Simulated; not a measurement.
# The cost of calculations on C2H7NSi

C2H7NSi has 11 atoms, and is taken here as neutral and with spin multiplicity 1. A run at the CCSD(T)/def2-TZVPP level (233 basis functions) needed 54 s, on 4 threads of an Arm Neoverse V2.

Neighbour distances: Si–N 1.89 Å, C–N 1.28 to 1.46 Å, Si–H 1.52 Å, C–H 1.08 to 1.09 Å. Single points, run with an electronic-structure code. Each one ran with 4 threads of an Arm Neoverse V2.

| Method | Basis | Energy (hartree) | Correlation energy (hartree) | HOMO–LUMO gap (eV) | Wall time | Notes |
| --- | --- | --- | --- | --- | --- | --- |
| LDA | def2-TZVPP (233 functions) | −422.29192 | – | – | 0.85 s |  |
| PBE-D4 | def2-TZVPP (233 functions) | −424.34304 | – | – | 1.3 s |  |
| B97M-V | def2-TZVPP (233 functions) | −424.58245 | – | – | 5.5 s |  |
| r²SCAN-D4 | def2-TZVPP (233 functions) | −424.55359 | – | – | 2.5 s |  |
| B3LYP-D4 | def2-TZVPP (233 functions) | −424.70545 | – | – | 1.6 s |  |
| PBE0-D4 | def2-TZVPP (233 functions) | −424.37949 | – | 3.38 | 1.7 s |  |
| ωB97M-V | def2-TZVPP (233 functions) | −424.56642 | – | – | 5.0 s |  |
| PBE-QIDH | def2-TZVPP (233 functions) | −424.26257 | – | – | 3.7 s | 8 frozen orbitals |
| MP2 | def2-QZVPP (451 functions) | −423.91073 | −0.71643 | – | 14 s | 8 frozen orbitals |
| RPA@PBE | def2-TZVPP (233 functions) | −424.28589 | −1.16289 | – | 4.1 s | 8 frozen orbitals |
| CCSD(T) | def2-TZVPP (233 functions) | −423.92989 | −0.75094 | – | 54 s | 8 frozen orbitals |

On like hardware and at like settings, PBE-QIDH/def2-TZVPP took about 2.9 times as long as PBE-D4/def2-TZVPP, RPA@PBE/def2-TZVPP about 3.1 times and CCSD(T)/def2-TZVPP about 41 times. No ratio to PBE-D4/def2-TZVPP is drawn for MP2/def2-QZVPP, since the runs differ in settings.

The CCSD(T)/def2-TZVPP run was launched with `dft run in.yaml --threads 4 --pin off --events-out ev --progress --plain --max-ram 9574MiB`.

Each time is the wall time of a single run on a host shared with other jobs, which makes it rough. The times of the program are those of a development build of December 2026. Unless noted, its times include a search for a lower state from other starts. The results hold for the settings shown, and need not be converged.
